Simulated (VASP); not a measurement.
# The cost of calculations on CuSiI2

The system is a crystal of composition CuSiI2. A run at the HSE06 level (8 atoms, 2×2×2 k mesh) finished in 28 min in VASP, with 1 MPI rank on an Intel Xeon Platinum 8375C (Ice Lake).

Cell: 8 atoms, space group Cmcm, edges of 7.026, 7.026 and 4.906 Å, angles of 90°, 90° and 112.7°, 27.93 Å³ per atom. Single points with forces and stress, computed with VASP 6.6.1. Settings: no spin polarisation.

| Method | Basis | k mesh | Gap (eV) | Pressure (GPa) | Largest force (eV/Å) | Wall time | Hardware | Notes |
| --- | --- | --- | --- | --- | --- | --- | --- | --- |
| PBE | PAW (Cu, I, Si), 600 eV | 3×3×4 | none | −2.1 | 1.874 | 1.9 min | 1 MPI rank, AMD EPYC (Zen 5) | also fields on a grid |
| HSE06 | PAW (Cu, I, Si), 520 eV | 2×2×2 | none | −2.4 | 2.249 | 28 min | 1 MPI rank, Intel Xeon Platinum 8375C (Ice Lake) |  |

No ratio is drawn from the two times, since the runs differ in hardware and settings. The forces show that the atoms are well away from equilibrium. The time of HSE06 includes a first step with PBE, which took 83 s.

Each step of the HSE06 run was launched with `mpirun -np 1 vasp_std > vasp.out`.

Times are wall-clock times, each measured once on a shared host, where other jobs can slow it. The 2×2×2 mesh is coarse, and a denser one would cost more. The results hold for the settings shown, and need not be converged.
